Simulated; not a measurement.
What PBE and HSE06 cost for CaIn15P15

The system is a supercell of composition CaIn15P15 with a charge of −1 per cell. A run at the HSE06 level (31 atoms, 1×1×1 shifted k mesh) needed 66 s, on 8 threads of an Intel Xeon 6975P-C (Granite Rapids), building on an earlier run. Every run below took under five minutes.

Cell: 31 atoms, edges of 10.233 Å, angles of 109.5°, 26.61 Å³ per atom. Single points with forces, computed with an electronic-structure code. Settings: a 1×1×1 shifted k mesh; spin-polarised; total moment held. Each one ran with 8 threads of an Intel Xeon 6975P-C (Granite Rapids).

Method  Basis                         Gap (eV)  Largest force (eV/Å)  Net moment (μB)  Wall time  Notes
LDA     PAW (an earlier set), 420 eV  0.17      0.174                 1.00             4.9 s
PBE     PAW (an earlier set), 550 eV  0.28      0.041                 1.00             7.9 s
r²SCAN  PAW (an earlier set), 500 eV  0.53      0.158                 1.00             11 s
HSE06   PAW (an earlier set), 420 eV  –         0.253                 –                66 s       started from an earlier run; also populations, field gradients and analysis of states

No ratio to PBE is drawn for r²SCAN or HSE06, since the runs differ in settings. At one k point in this cell, the results of HSE06 may be off.

The HSE06 run was launched with:
    dft run input.yaml --threads 8 --pin off --max-ram 19783MiB --backend cpu --events-out ev --progress --plain --runs-dir out

Times are wall-clock times, each measured once on a shared host, where other jobs can slow it. The program was a development build of December 2026, and later builds may differ in speed. With spin, its times can include a search for a lower state. Gaps lie between the cell's highest filled and lowest empty level on the k mesh. The 1×1×1 mesh is coarse, and a denser one would cost more. The results hold for the settings shown, and need not be converged.
